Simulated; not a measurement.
# KH: results and run times by method

The system is a slab of composition KH. A run at the HSE06 level (2 atoms, 6×6×1 k mesh) needed 19 s, on one NVIDIA H100 GPU and 2 threads of an AMD EPYC 7R13 (Zen 3). Every run below took under a minute.

Cell: 2 atoms, edges of 4.477, 4.477 and 24.600 Å, angles of 90°, 90° and 120°. Single points with forces, stress and bands on a path, run with an electronic-structure code. Settings: a 6×6×1 k mesh; no spin polarisation.

| Method | Basis | Gap (eV) | Wall time | Hardware |
| --- | --- | --- | --- | --- |
| PBE | PAW, 420 eV | 3.00 | 2.8 s | 2 threads, Arm Neoverse V1 |
| r²SCAN | PAW, 500 eV | 3.57 | 5.9 s | 2 threads, AMD EPYC 7R13 (Zen 3) |
| HF | PAW, 420 eV | 7.69 | 27 s | 1 × NVIDIA H100 + 2 threads, AMD EPYC 7R13 (Zen 3) |
| HSE06 | PAW, 420 eV | 3.78 | 19 s | 1 × NVIDIA H100 + 2 threads, AMD EPYC 7R13 (Zen 3) |
| PBE0 | PAW, 420 eV | 4.43 | 26 s | 1 × NVIDIA H100 + 2 threads, AMD EPYC 7R13 (Zen 3) |

No ratio to PBE is drawn for r²SCAN, HSE06 or PBE0, since the runs differ in hardware or settings. From PBE to HSE06 the gap goes from 3.00 to 3.78 eV.

Another structure of this composition, at the start: 2 atoms, edges of 4.457, 4.457 and 24.600 Å, angles of 90°, 90° and 120°. Relaxations of the atoms and part of the cell, computed with an electronic-structure code. Settings: a 6×6×1 k mesh; no spin polarisation. Hardware for each run: one NVIDIA H100 GPU and 2 threads of an AMD EPYC 7R13 (Zen 3).

| Method | Basis | Gap (eV) | Wall time |
| --- | --- | --- | --- |
| LDA | PAW, 420 eV | 2.98 | 9.1 s |
| r²SCAN | PAW, 500 eV | 3.57 | 7.0 s |

No ratio is drawn from the two times, since the runs differ in settings.

Starting cell: 2 atoms, edges of 4.477, 4.477 and 24.600 Å, angles of 90°, 90° and 120°. Relaxation of the atoms and part of the cell, computed with an electronic-structure code. Settings: plane waves to 420 eV with PAW; a 6×6×1 k mesh; no spin polarisation. HSE06 took 54 s on one NVIDIA H100 GPU and 2 threads of an AMD EPYC 7R13 (Zen 3). Result: gap 3.78 eV.

The r²SCAN (single point) run was launched with `dft run input.yaml --threads 2 --pin off --max-ram 20275MiB --backend cpu --events-out ev --progress --plain --runs-dir out`.

Times are wall-clock times, each measured once on a host shared with other jobs, which makes it rough. Other jobs may have used the GPU too. The times of the program are those of a development build of December 2026. Gaps lie between the cell's highest filled and lowest empty level on the k mesh. The results hold for the settings shown, and need not be converged.
